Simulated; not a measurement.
# TiSiH3SCl3: results and run times by method

TiSiH3SCl3 has 9 atoms, and is taken here with a charge of +1 and with spin multiplicity 2. A run at the CCSD(T)/def2-SVP level (136 basis functions) took 68 s, on 4 threads of an Arm Neoverse V2, building on an earlier run.

Neighbour distances include: Ti–Cl 2.17 to 2.19 Å, Ti–S 2.25 Å, Ti–Si 3.31 Å, Si–S 2.18 Å. Single points, run with an electronic-structure code. Settings: unrestricted; no search from other starts. Hardware for each run: 4 threads of an Arm Neoverse V2.

| Method | Basis | Energy (hartree) | Correlation energy (hartree) | Wall time | Notes |
| --- | --- | --- | --- | --- | --- |
| PBE-D4 | def2-TZVP (248 functions) | −2918.46350 | – | 7.5 s | started from an earlier run |
| CAM-B3LYP-D4 | def2-TZVP (248 functions) | −2919.61291 | – | 16 s | started from an earlier run |
| PBE0-D4 | def2-TZVP (248 functions) | −2918.62066 | – | 25 s |  |
| CCSD(T) | def2-SVP (136 functions) | −2915.28572 | −1.04526 | 68 s | 30 frozen orbitals; started from an earlier run |

No ratio to PBE-D4/def2-TZVP is drawn for CAM-B3LYP-D4/def2-TZVP, PBE0-D4/def2-TZVP or CCSD(T)/def2-SVP, because of different settings or a start from an earlier run.

The CCSD(T)/def2-SVP run was launched with `dft run in.yaml --threads 4 --pin off --events-out ev --progress --plain --max-ram 4787MiB`.

Times are wall-clock times, each measured once on a shared host, where other jobs can slow it. The times of the program are those of a development build of December 2026. The results hold for the settings shown, and need not be converged.
